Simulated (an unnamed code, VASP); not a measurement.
The cost of calculations on Sn3SbAs3

The system is a crystal of composition Sn3SbAs3. A relaxation of cell and atoms at the r²SCAN+rVV10 level (7 atoms, 4×4×4 k mesh) took 74 s in the unnamed code, on 4 threads of an Arm Neoverse V2.

Starting cell: 7 atoms, space group R3m, edges of 5.865 Å, angles of 105.7°, 24.81 Å³ per atom. Relaxation of cell and atoms, run with the unnamed code. Settings: plane waves to 500 eV with PAW; a 4×4×4 k mesh; no spin polarisation. r²SCAN+rVV10 took 74 s on 4 threads of an Arm Neoverse V2. Result: relaxed volume 27.05 Å³/atom, no gap.

The cell is the same as at the start above. Single point with forces and stress, run with VASP 6.6.1. Settings: plane waves to 500 eV with PAW (As, Sb, Sn_d); a 4×4×4 k mesh; no spin polarisation; PBEsol. Result: no gap, pressure 0.1 GPa, largest force 0.043 eV/Å.

The r²SCAN+rVV10 run was launched with:
    dft run input.yaml --threads 4 --pin off --max-ram 4608MiB --backend cpu --events-out ev --progress --plain --runs-dir out

Each time is the wall time of a single run on a host shared with other jobs, which makes it rough. The times of the unnamed code are those of a development build of December 2026. The results hold for the settings shown, and need not be converged.
